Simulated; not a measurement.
# The cost of calculations on Na2Cl

Na2Cl has 3 atoms, and is taken here with a charge of +1 and with spin multiplicity 1. A run at the B3LYP-D4/def2-TZVPD level (116 basis functions) needed 3.8 s, on 1 thread of an Arm Neoverse V2. Every run below took under a minute.

No bond of normal length joins Na, Na and Cl, which come within 4.26 Å. Single point with forces, computed with an electronic-structure code. Settings: def2-SVPD (63 functions). PBE0-D4 took 18 s on 1 thread of an Intel Xeon at 2.7 GHz. Result: energy −783.93491 hartree.

Another geometry was used too. No bond of normal length joins Na, Cl and Na, which come within 3.94 Å. Single point with forces, computed with an electronic-structure code. Settings: def2-TZVPD (116 functions). B3LYP-D4 took 3.8 s on 1 thread of an Arm Neoverse V2. Result: energy −784.68839 hartree.

The B3LYP-D4/def2-TZVPD run was launched with `dft run input.yaml --threads 1 --pin off --max-ram 2560MiB --backend cpu --events-out ev --progress --plain --runs-dir out`.

Each time is the wall time of a single run on a shared host, where other jobs can slow it. The program was a development build of December 2026, and later builds may differ in speed. Unless noted, its times include a search for a lower state from other starts. Results belong to these settings; their convergence is not shown here.
